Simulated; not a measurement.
# B2SiH6O: results and run times by method

B2SiH6O (SMILES BB[SiH2]O) has 10 atoms, and is taken here as neutral and with spin multiplicity 1. A geometry optimisation at the PBE0-D4/cc-pVDZ level (90 basis functions) finished in 70 s, on 1 thread of an Arm Neoverse V1. Every run below took under five minutes.

Neighbour distances at the start include: Si–O 1.67 Å, B–Si 1.93 Å, B–B 1.59 Å, Si–H 1.44 to 1.51 Å. Geometry optimisations, computed with an electronic-structure code.

| Method | Basis | Energy (hartree) | Dipole (D) | Wall time | Hardware |
| --- | --- | --- | --- | --- | --- |
| PBE-D4 | def2-SVP (90 functions) | −417.48315 | 0.98 | 64 s | 2 threads, Arm Neoverse V2 |
| PBE0-D4 | cc-pVDZ (90 functions) | −417.70865 | 1.23 | 70 s | 1 thread, Arm Neoverse V1 |

No cost ratio is given, since the runs differ in hardware and settings.

The PBE0-D4/cc-pVDZ run was launched with `dft run input.yaml --threads 1 --pin off --max-ram 2048MiB --backend cpu --events-out ev --progress --plain --runs-dir out`.

Times are wall-clock times, each measured once on a host shared with other jobs, which makes it rough. The times of the program are those of a development build of December 2026. Unless noted, its times include a search for a lower state from other starts. The results hold for the settings shown, and need not be converged.
